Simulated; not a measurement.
Timings for C2S2: r²SCAN, CCSD(T) and more

C2S2 (SMILES [S-]C1=C=[S+]1) has 4 atoms, and is taken here as neutral and with spin multiplicity 1. A run at the CCSD(T)/def2-TZVPP level (146 basis functions) took 5.7 s, on 2 threads of an AMD EPYC 9R45 (Zen 5).

Neighbour distances: C–S 1.59 to 1.83 Å, C–C 1.40 Å. Single points, computed with an electronic-structure code. Each run used 2 threads of an AMD EPYC 9R45 (Zen 5).

Method     Basis                    Energy (hartree)  Wall time  Notes
r²SCAN-D4  def2-SVP (64 functions)  −872.04724        0.30 s     no search from other starts
HF         STO-3G (28 functions)    −860.96393        0.06 s

No cost ratio is given, since the runs differ in settings.

Another geometry was used too. Neighbour distances: C–S 1.59 to 1.81 Å, C–C 1.41 Å. Single point, run with an electronic-structure code. Settings: def2-TZVPP (146 functions). CCSD(T) (12 frozen orbitals) took 5.7 s on 2 threads of an AMD EPYC 9R45 (Zen 5). Result: energy −871.39225 hartree, correlation energy −0.70146 hartree.

The CCSD(T)/def2-TZVPP run was launched with:
    dft run input.yaml --threads 2 --pin off --max-ram 4350MiB --events-out events.jsonl --progress --plain --runs-dir runs

Each time is the wall time of a single run on a shared host, where other jobs can slow it. The times of the program are those of a development build of December 2026. Unless noted, its times include a search for a lower state from other starts. The results hold for the settings shown, and need not be converged.
